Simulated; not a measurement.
# CH3BZn at 6 levels of theory: results, times and hardware

CH3BZn has 6 atoms, and is taken here as neutral and with spin multiplicity 1. A run at the CCSD(T)/def2-TZVPP level (168 basis functions) took 38 s, on 2 threads of an Arm Neoverse V2. Every run below took under a minute.

Neighbour distances: Zn–B 1.90 Å, B–C 1.32 Å, C–H 1.07 Å, H–H 0.76 Å. No bond of normal length joins CHBZn and H2, which come within 2.07 Å. Single points, run with an electronic-structure code. Settings: def2-TZVPP (168 functions). Each one ran with 2 threads of an Arm Neoverse V2.

| Method | Energy (hartree) | Correlation energy (hartree) | HOMO–LUMO gap (eV) | Wall time | Notes |
| --- | --- | --- | --- | --- | --- |
| PBE-D4 | −1843.62585 | – | – | 1.9 s |  |
| r²SCAN-D4 | −1843.92371 | – | – | 4.2 s |  |
| B3LYP-D4 | −1844.04909 | – | – | 2.4 s |  |
| PBE0-D4 | −1843.64031 | – | 3.16 | 2.4 s |  |
| ωB97M-V | −1843.83924 | – | – | 8.5 s |  |
| CCSD(T) | −1842.69749 | −0.80185 | – | 38 s | 11 frozen orbitals |

At the same numerical settings on the same kind of machine, r²SCAN-D4 took about 2.3 times as long as PBE-D4, ωB97M-V about 4.6 times and CCSD(T) about 21 times.

The CCSD(T) run was launched with `dft run in.yaml --threads 2 --pin off --events-out ev --progress --plain --max-ram 4352MiB`.

Times are wall-clock times, each measured once on a host shared with other jobs, which makes it rough. The times of the program are those of a development build of December 2026. Unless noted, its times include a search for a lower state from other starts. The results hold for the settings shown, and need not be converged.
